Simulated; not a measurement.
# What PBE and CCSD(T) cost for CH4ClNOSi

CH4ClNOSi (SMILES OC=N[SiH2]Cl) has 9 atoms, and is taken here as neutral and with spin multiplicity 1. A run at the CCSD(T)/def2-TZVPP level (233 basis functions) needed 58 s, on 4 threads of an Intel Xeon Platinum 8375C (Ice Lake). Every run below took under a minute.

Neighbour distances include: Si–Cl 2.07 Å, Si–N 1.71 Å, C–O 1.33 Å, C–N 1.26 Å. Single points, run with an electronic-structure code. Each one ran with 4 threads of an Intel Xeon Platinum 8375C (Ice Lake).

| Method | Basis | Energy (hartree) | Correlation energy (hartree) | HOMO–LUMO gap (eV) | Dipole (D) | Wall time | Notes |
| --- | --- | --- | --- | --- | --- | --- | --- |
| PBE-D4 | def2-TZVPP (233 functions) | −919.82405 | – | 5.26 | 1.60 | 1.7 s | also forces |
| r²SCAN-D4 | def2-TZVPP (233 functions) | −920.20585 | – | 5.77 | 1.64 | 2.9 s | also forces |
| PBE0-D4 | def2-TZVPP (233 functions) | −919.89115 | – | 7.76 | – | 2.3 s |  |
| ωB97M-V | def2-TZVPP (233 functions) | −920.24993 | – | 12.32 | 1.50 | 7.5 s | also forces |
| ωB97X-V | def2-TZVPP (233 functions) | −920.17965 | – | 12.52 | – | 4.9 s |  |
| B2PLYP | def2-TZVPP (233 functions) | −919.97579 | – | – | – | 4.1 s | 13 frozen orbitals |
| MP2 | def2-QZVPP (431 functions) | −919.12074 | −0.97417 | – | – | 13 s | 13 frozen orbitals |
| CCSD(T) | def2-TZVPP (233 functions) | −919.09493 | −0.97809 | – | – | 58 s | 13 frozen orbitals |

At the same numerical settings on the same kind of machine, r²SCAN-D4/def2-TZVPP took about 1.7 times as long as PBE-D4/def2-TZVPP, and ωB97M-V/def2-TZVPP about 4.4 times. No ratio to PBE-D4/def2-TZVPP is drawn for the other higher levels, since the runs differ in settings.

The CCSD(T)/def2-TZVPP run was launched with `dft run in.yaml --threads 4 --pin off --events-out ev --progress --plain --max-ram 10444MiB`.

Times are wall-clock times, each measured once on a shared host, where other jobs can slow it. The times of the program are those of a development build of December 2026. Unless noted, its times include a search for a lower state from other starts. Results belong to these settings; their convergence is not shown here.
